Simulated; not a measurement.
# The cost of calculations on CH4KNSi

CH4KNSi has 8 atoms, and is taken here as neutral and with spin multiplicity 1. A run at the r²SCAN-D4/def2-SVP level (90 basis functions) needed 0.74 s, on 2 threads of an AMD EPYC 9R45 (Zen 5).

Neighbour distances include: K–Si 3.77 Å, K–C 2.79 Å, Si–N 1.62 Å, Si–C 1.83 Å. Single points, run with an electronic-structure code. Each run used 2 threads of an AMD EPYC 9R45 (Zen 5).
- r²SCAN-D4 (def2-SVP, 90 functions; no search from other starts): 0.74 s; energy −984.28683 hartree
- HF (STO-3G, 36 functions): 0.12 s; energy −972.02809 hartree

No ratio is drawn from the two times, since the runs differ in settings.

The r²SCAN-D4/def2-SVP run was launched with `dft run input.yaml --threads 2 --pin off --max-ram 4350MiB --events-out events.jsonl --progress --plain --runs-dir runs`.

Each time is the wall time of a single run on a host shared with other jobs, which makes it rough. The program was a development build of December 2026, and later builds may differ in speed. Unless noted, its times include a search for a lower state from other starts. Results belong to these settings; their convergence is not shown here.
